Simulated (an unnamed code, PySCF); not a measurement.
# C3H8AlNO: results and run times by method

C3H8AlNO (SMILES OCCC#[N+][AlH3-]) has 14 atoms, and is taken here as neutral and with spin multiplicity 1. A run at the CCSD(T)/def2-SVP level (128 basis functions) needed 19 s in the unnamed code, on 2 threads of an Intel Xeon Platinum 8259CL (Cascade Lake).

Neighbour distances include: Al–N 2.05 Å, C–O 1.38 Å, C–N 1.15 Å, C–C 1.44 to 1.55 Å. Single points, run with the unnamed code. Each one ran with 2 threads of an Intel Xeon Platinum 8259CL (Cascade Lake).
- MP2 (def2-TZVPP, 309 functions; 10 frozen orbitals): 12 s; energy −490.60264 hartree, correlation energy −1.02434 hartree
- CCSD(T) (def2-SVP, 128 functions; 10 frozen orbitals): 19 s; energy −490.11909 hartree, correlation energy −0.91418 hartree

No ratio is drawn from the two times, since the runs differ in settings.

Another geometry was used too. Neighbour distances include: Al–N 2.04 Å, C–O 1.38 Å, C–N 1.15 Å, C–C 1.44 to 1.55 Å. NMR calculation with field gradients, computed with PySCF 2.14.0 (with in-house routines). Settings: IGLO-III (299 functions); density fitting; PBE0. Result: mean C shielding 107.4 ppm, mean H shielding 27.68 ppm, HOMO–LUMO gap 6.21 eV.

Another geometry was used too. Neighbour distances include: Al–N 1.99 Å, C–O 1.39 Å, C–N 1.15 Å, C–C 1.42 to 1.56 Å. Single point, run with the unnamed code. Settings: def2-SVP (128 functions); no search from other starts. r²SCAN-D4 took 2.8 s on 2 threads of an Intel Xeon Platinum 8259CL (Cascade Lake). Result: energy −491.06713 hartree.

The CCSD(T)/def2-SVP run was launched with `dft run input.yaml --threads 2 --pin off --max-ram 4350MiB --events-out events.jsonl --progress --plain --runs-dir runs`.

Each time is the wall time of a single run on a host shared with other jobs, which makes it rough. The unnamed code was a development build of December 2026, and later builds may differ in speed. Unless noted, its times include a search for a lower state from other starts. The results hold for the settings shown, and need not be converged.
